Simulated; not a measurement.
# Timings for C12H10N2O2Ta: PBE, PBE0 and more

C12H10N2O2Ta has 27 atoms, and is taken here with a charge of +1 and with spin multiplicity 3, which need not be its ground state. A run at the PBE0-D4/def2-TZVP level (596 basis functions) took 9.1 s, on one NVIDIA H100 GPU and 2 threads of an AMD EPYC 7R13 (Zen 3). Every run below took under ten seconds.

Neighbour distances include: Ta–N 2.05 Å, Ta–C 2.39 to 2.50 Å, C–O 1.19 Å, C–N 1.21 Å. Single points, run with an electronic-structure code. Settings: def2-TZVP (596 functions); unrestricted; no search from other starts; density fitting; core potential. Hardware for each run: one NVIDIA H100 GPU and 2 threads of an AMD EPYC 7R13 (Zen 3).

| Method | Energy (hartree) | Wall time | Notes |
| --- | --- | --- | --- |
| PBE-D4 | −779.59952 | 7.0 s | started from an earlier run |
| BHLYP-D4 | −779.83416 | 7.5 s | started from an earlier run |
| PBE0-D4 | −779.56151 | 9.1 s |  |

No ratio to PBE-D4 is drawn for BHLYP-D4 or PBE0-D4, because of different settings or a start from an earlier run.

The PBE0-D4 run was launched with `dft run in.yaml --threads 2 --pin off --events-out ev --progress --plain --max-ram 22528MiB --backend cuda --devices 0, --max-vram 18GiB`.

Each time is the wall time of a single run on a shared host, where other jobs can slow it. Other jobs may have used the GPU too. The times of the program are those of a development build of December 2026. Results belong to these settings; their convergence is not shown here.
